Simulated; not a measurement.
# Timings for C2H7AlO2S: PBE, CCSD(T) and more

C2H7AlO2S has 13 atoms, and is taken here as neutral and with spin multiplicity 1. A run at the CCSD(T)/def2-TZVPP level needed 4.5 min, on 8 threads of an Arm Neoverse V1. Every run below took under five minutes.

Neighbour distances include: Al–S 2.17 Å, Al–O 1.68 to 1.69 Å, C–O 1.39 Å, S–H 1.35 Å. Single points, computed with an electronic-structure code. Settings: def2-TZVPP. Each run used 8 threads of an Arm Neoverse V1.

| Method | Energy (hartree) | Dipole (D) | Wall time | Notes |
| --- | --- | --- | --- | --- |
| LDA | −867.48922 | 1.06 | 1.5 s | also forces |
| PBE-D4 | −871.17221 | 1.01 | 2.1 s | also forces |
| B97M-V | −871.54099 | 0.98 | 8.7 s | also forces |
| r²SCAN-D4 | −871.57309 | 1.09 | 4.0 s | also forces |
| B3LYP-D4 | −871.81081 | 1.08 | 3.9 s | also forces |
| PBE0-D4 | −871.24004 | 1.06 | 3.9 s | also forces |
| ωB97M-V | −871.61911 | 1.10 | 9.2 s | also forces |
| B2PLYP | −871.33506 | – | 4.8 s |  |
| MP2 | −870.31764 | – | 3.2 s |  |
| CCSD(T) | −870.40965 | – | 4.5 min |  |

With matching settings and hardware, r²SCAN-D4 took about 2.0 times as long as PBE-D4, and ωB97M-V about 4.4 times. No ratio to PBE-D4 is drawn for B2PLYP, MP2 or CCSD(T), since the runs differ in settings.

The CCSD(T) run was launched with `dft run input.yaml --threads 8 --pin off --max-ram 18432MiB --backend cpu --events-out ev --progress --plain --runs-dir out`.

Each time is the wall time of a single run on a shared host, where other jobs can slow it. The times of the program are those of a development build of December 2026. Unless noted, its times include a search for a lower state from other starts. The results hold for the settings shown, and need not be converged.
